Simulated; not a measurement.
# CHF2S at 4 levels of theory: results, times and hardware

CHF2S (SMILES FC(F)[S-]) has 5 atoms, and is taken here with a charge of −1 and with spin multiplicity 1. A run at the CCSD(T)/def2-SVPD level (101 basis functions) took 7.5 s, on 1 thread of an Intel Xeon 6975P-C (Granite Rapids). Every run below took under ten seconds.

Neighbour distances: C–S 1.74 Å, C–F 1.40 Å, C–H 1.10 Å. Single points, run with an electronic-structure code. Each one ran with 1 thread of an Intel Xeon 6975P-C (Granite Rapids).
- PBE0 (def2-TZVPD, 172 functions; also forces): 3.0 s; energy −636.38154 hartree, HOMO–LUMO gap 4.90 eV
- MP2 (def2-TZVPPD, 185 functions; 8 frozen orbitals): 3.3 s; energy −635.85423 hartree, correlation energy −0.85512 hartree
- CCSD(T) (def2-SVPD, 101 functions; 8 frozen orbitals): 7.5 s; energy −635.30937 hartree, correlation energy −0.72212 hartree

No ratio to PBE0/def2-TZVPD is drawn for MP2/def2-TZVPPD or CCSD(T)/def2-SVPD, since the runs differ in settings.

Another geometry was used too. Neighbour distances: C–S 1.73 Å, C–F 1.40 Å, C–H 1.11 Å. Single point, computed with an electronic-structure code. Settings: def2-SVPD (101 functions); no search from other starts. r²SCAN-D4 took 1.2 s on 1 thread of an Intel Xeon 6975P-C (Granite Rapids). Result: energy −636.21951 hartree, HOMO–LUMO gap 4.96 eV.

The highest filled level lies above zero in at least one run, where the extra charge is then held only by the finite basis.

The CCSD(T)/def2-SVPD run was launched with `dft run input.yaml --threads 1 --pin off --max-ram 2610MiB --events-out events.jsonl --progress --plain --runs-dir runs`.

Each time is the wall time of a single run on a shared host, where other jobs can slow it. The program was a development build of December 2026, and later builds may differ in speed. Unless noted, its times include a search for a lower state from other starts. The results hold for the settings shown, and need not be converged.
